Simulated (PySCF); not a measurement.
# C6H8O: results and run times by method

C6H8O (SMILES C=C(C#CC)OC) has 15 atoms, and is taken here as neutral and with spin multiplicity 1. A TDDFT calculation at the B3LYP/def2-SVPD level (207 basis functions) took 48 s in PySCF, on 1 thread of an Arm Neoverse N1.

Neighbour distances: C–O 1.35 to 1.40 Å, C–C 1.21 to 1.45 Å, C–H 1.09 to 1.10 Å. TDDFT calculation with polarisability, run with PySCF 2.14.0 (with in-house routines). Settings: def2-SVPD (207 functions); density fitting; continuum solvent, chloroform. B3LYP (6 singlets) took 48 s on 1 thread of an Arm Neoverse N1. Result: lowest singlet excitation 5.39 eV, HOMO–LUMO gap 5.71 eV.

The geometry is the same as above. NMR calculation, run with PySCF 2.14.0 (with in-house routines). Settings: pcSseg-1 (159 functions); density fitting; continuum solvent, dichloromethane. PBE0 took 27 s on 1 thread of an Arm Neoverse N1. Result: mean C shielding 104.3 ppm, mean H shielding 27.96 ppm, HOMO–LUMO gap 6.17 eV.

Times are wall-clock times, each measured once on a host shared with other jobs, which makes it rough. Results belong to these settings; their convergence is not shown here.
